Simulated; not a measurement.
# C5Ge at 6 levels of theory: results, times and hardware

C5Ge (SMILES [C]=C=C=C=[C]=[Ge]) has 6 atoms, and is taken here as neutral and with spin multiplicity 3, which need not be its ground state. A geometry optimisation at the B2PLYP/def2-TZVPP level (203 basis functions) took 1.8 min, on 4 threads of an Intel Xeon Platinum 8488C (Sapphire Rapids). Every run below took under five minutes.

Neighbour distances at the start: Ge–C 1.84 Å, C–C 1.29 to 1.31 Å. Geometry optimisations, run with an electronic-structure code. Settings: unrestricted.
- LDA (def2-SVP, 102 functions): 4.8 s on 4 threads of an Intel Xeon 6975P-C (Granite Rapids); energy −2261.95516 hartree, dipole 6.29 D
- r²SCAN-D4 (def2-TZVPP, 203 functions): 72 s on 4 threads of an Arm Neoverse V2; energy −2267.21443 hartree, dipole 6.49 D
- HF (def2-SVP, 102 functions): 23 s on 4 threads of an Intel Xeon 6975P-C (Granite Rapids); energy −2264.05693 hartree, dipole 0.21 D
- B3LYP-D4 (def2-TZVPP, 203 functions): 39 s on 4 threads of an Arm Neoverse V2; energy −2267.39253 hartree, dipole 6.96 D
- PBE0-D4 (def2-TZVPP, 203 functions): 28 s on 4 threads of an AMD EPYC 7R13 (Zen 3); energy −2266.83016 hartree, dipole 6.95 D
- B2PLYP (def2-TZVPP, 203 functions; 14 frozen orbitals): 1.8 min on 4 threads of an Intel Xeon Platinum 8488C (Sapphire Rapids); energy −2266.79834 hartree

No ratio to LDA/def2-SVP is drawn for the higher levels, since the runs differ in hardware and settings. ⟨S²⟩ of the unrestricted determinant reaches 3.81, against 2.00 for a pure spin state.

The B2PLYP/def2-TZVPP run was launched with `dft run input.yaml --threads 4 --pin off --max-ram 10240MiB --backend cpu --events-out ev --progress --plain --runs-dir out`.

Each time is the wall time of a single run on a shared host, where other jobs can slow it. The program was a development build of December 2026, and later builds may differ in speed. Unless noted, its times include a search for a lower state from other starts. The results hold for the settings shown, and need not be converged.
